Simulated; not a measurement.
# What PBE and RPA@PBE cost for C8H14MnO6

C8H14MnO6 has 29 atoms, and is taken here as neutral and with spin multiplicity 2. A run at the RPA@PBE/def2-TZVP level (563 basis functions) needed 18 s, on one NVIDIA H100 GPU and 2 threads of an AMD EPYC 7R13 (Zen 3), building on an earlier run. Every run below took under a minute.

Neighbour distances include: Mn–O 1.93 to 2.09 Å, C–O 1.27 to 1.43 Å, C–C 1.40 Å, O–H 0.97 Å. Single points, run with an electronic-structure code. Settings: unrestricted; no search from other starts. Each one ran with one NVIDIA H100 GPU and 2 threads of an AMD EPYC 7R13 (Zen 3).

| Method | Basis | Energy (hartree) | Correlation energy (hartree) | Wall time | Notes |
| --- | --- | --- | --- | --- | --- |
| BLYP-D4 | def2-TZVP (563 functions) | −1915.93044 | – | 11 s | density fitting; started from an earlier run |
| PBE-D4 | def2-TZVP (563 functions) | −1914.93213 | – | 6.0 s | density fitting; started from an earlier run |
| r²SCAN-D4 | def2-TZVP (563 functions) | −1915.60099 | – | 18 s | density fitting; started from an earlier run |
| HF | STO-3G (102 functions) | −1888.05936 | – | 3.7 s |  |
| HSE06-D4 | def2-TZVP (563 functions) | −1914.88288 | – | 8.1 s | density fitting; started from an earlier run |
| PBE0-D4 | def2-TZVP (563 functions) | −1914.92978 | – | 10 s | density fitting; started from an earlier run |
| B2PLYP | def2-TZVP (563 functions) | −1915.19352 | – | 10 s | 19 frozen orbitals; density fitting; started from an earlier run |
| MP2 | def2-TZVP (563 functions) | −1913.47760 | −3.12344 | 19 s | 19 frozen orbitals; started from an earlier run |
| RPA@PBE | def2-TZVP (563 functions) | −1915.02559 | −5.01318 | 18 s | 19 frozen orbitals; started from an earlier run |

No ratio to PBE-D4/def2-TZVP is drawn for the higher levels, because of different settings or a start from an earlier run. ⟨S²⟩ of the unrestricted determinant reaches 3.92, against 0.75 for a pure spin state.

The RPA@PBE/def2-TZVP run was launched with `dft run in.yaml --threads 2 --pin off --events-out ev --progress --plain --max-ram 31744MiB --backend cuda --devices 0, --max-vram 18GiB`.

Times are wall-clock times, each measured once on a host shared with other jobs, which makes it rough. Other jobs may have used the GPU too. The times of the program are those of a development build of December 2026. The results hold for the settings shown, and need not be converged.
